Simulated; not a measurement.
# Ge20: results and run times by method

The system is a slab of composition Ge20. A run at the HSE06 level (20 atoms, 4×3×1 k mesh) took 46 s, on one NVIDIA GB300 GPU and 8 threads of an Arm Neoverse V2.

Cell: 20 atoms, edges of 4.013, 8.027 and 29.188 Å, angles of 90°. Single points with forces, run with an electronic-structure code. Settings: no spin polarisation. Each one ran with 4 threads of an Intel Xeon at 2.6 GHz (Ice Lake).

| Method | Basis | k mesh | Gap (eV) | Largest force (eV/Å) | Wall time |
| --- | --- | --- | --- | --- | --- |
| PBEsol | PAW (an earlier set), 420 eV | 4×2×1 | 0.21 | 0.203 | 34 s |
| r²SCAN | PAW (an earlier set), 500 eV | 8×4×1 | 0.37 | 0.176 | 4.2 min |

No cost ratio is given, since the runs differ in settings.

Another structure of this composition: 20 atoms, edges of 4.013, 5.676 and 31.060 Å, angles of 90°. Single point with forces, populations and analysis of states, computed with an electronic-structure code. Settings: plane waves to 420 eV with PAW; a 4×3×1 k mesh; no spin polarisation. HSE06 took 46 s on one NVIDIA GB300 GPU and 8 threads of an Arm Neoverse V2. Result: no gap, largest force 0.134 eV/Å.

Another structure of this composition, at the start: 20 atoms, edges of 4.013, 9.829 and 25.426 Å, angles of 90°. Relaxation of the atoms, run with an electronic-structure code. Further output: fields on a grid. Settings: plane waves to 500 eV with PAW; a 9×4×1 k mesh; no spin polarisation. r²SCAN took 23 min on 4 threads of an Arm Neoverse V2. Result: no gap.

The HSE06 run was launched with `dft run in.yaml --threads 8 --pin off --max-ram 118750MiB --runs-dir r --events-out ev --progress --plain --backend cuda --devices 0,`.

Times are wall-clock times, each measured once on a shared host, where other jobs can slow it. Other jobs may have used the GPU too. The times of the program are those of a development build of December 2026. Gaps lie between the cell's highest filled and lowest empty level on the k mesh. Results belong to these settings; their convergence is not shown here.
